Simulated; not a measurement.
# What PBE0 and CCSD(T) cost for CH5Sn2

CH5Sn2 has 8 atoms, and is taken here with a charge of +1 and with spin multiplicity 1. A run at the CCSD(T)/def2-TZVP level (161 basis functions) needed 22 s, on 2 threads of an Intel Xeon 6975P-C (Granite Rapids).

Neighbour distances: Sn–Sn 2.76 Å, Sn–C 2.16 Å, Sn–H 1.95 to 2.02 Å, C–H 1.10 Å. Single points, computed with an electronic-structure code. Settings: core potential. Hardware for each run: 2 threads of an Intel Xeon 6975P-C (Granite Rapids).

| Method | Basis | Energy (hartree) | Correlation energy (hartree) | HOMO–LUMO gap (eV) | Wall time | Notes |
| --- | --- | --- | --- | --- | --- | --- |
| PBE0 | def2-TZVPD (194 functions) | −469.43194 | – | 4.16 | 3.6 s | also forces |
| CCSD(T) | def2-TZVP (161 functions) | −468.07385 | −0.83281 | – | 22 s | 9 frozen orbitals |

No cost ratio is given, since the runs differ in settings.

The CCSD(T)/def2-TZVP run was launched with `dft run input.yaml --threads 2 --pin off --max-ram 4350MiB --events-out events.jsonl --progress --plain --runs-dir runs`.

Times are wall-clock times, each measured once on a shared host, where other jobs can slow it. The program was a development build of December 2026, and later builds may differ in speed. Unless noted, its times include a search for a lower state from other starts. The results hold for the settings shown, and need not be converged.
